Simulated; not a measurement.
# How long does CCSD(T) take for TiB6?

TiB6 has 7 atoms, and is taken here as neutral and with spin multiplicity 1. A run at the CCSD(T)/def2-TZVPP level (250 basis functions) took 13 min, on 4 threads of an Arm Neoverse V2, building on an earlier run.

Neighbour distances: Ti–B 2.00 to 2.27 Å, B–B 1.57 to 2.02 Å. Single points, run with an electronic-structure code. Settings: no search from other starts; started from an earlier run. Each one ran with 4 threads of an Arm Neoverse V2.
- LDA (def2-TZVP, 231 functions): 1.4 s; energy −994.71128 hartree, HOMO–LUMO gap 0.57 eV
- PBE-D4 (def2-TZVP, 231 functions; also forces): 3.1 s; energy −997.92652 hartree, HOMO–LUMO gap 0.60 eV, dipole 6.49 D
- r²SCAN-D4 (def2-TZVP, 231 functions): 5.5 s; energy −998.22877 hartree, HOMO–LUMO gap 0.74 eV
- PBE0-D4 (def2-TZVP, 231 functions): 3.4 s; energy −997.93105 hartree, HOMO–LUMO gap 2.09 eV
- B2PLYP (def2-TZVP, 231 functions; 11 frozen orbitals): 6.0 s; energy −998.01749 hartree
- CCSD(T) (def2-TZVPP, 250 functions; 11 frozen orbitals): 13 min; energy −997.30229 hartree, correlation energy −1.17668 hartree

No ratio to PBE-D4/def2-TZVP is drawn for the higher levels, since the runs differ in settings. The T1 diagnostic reaches 0.079, so coupled cluster is less dependable here than usual.

The CCSD(T)/def2-TZVPP run was launched with `dft run in.yaml --threads 4 --pin off --events-out ev --progress --plain --max-ram 4787MiB`.

Each time is the wall time of a single run on a shared host, where other jobs can slow it. The program was a development build of December 2026, and later builds may differ in speed. The results hold for the settings shown, and need not be converged.
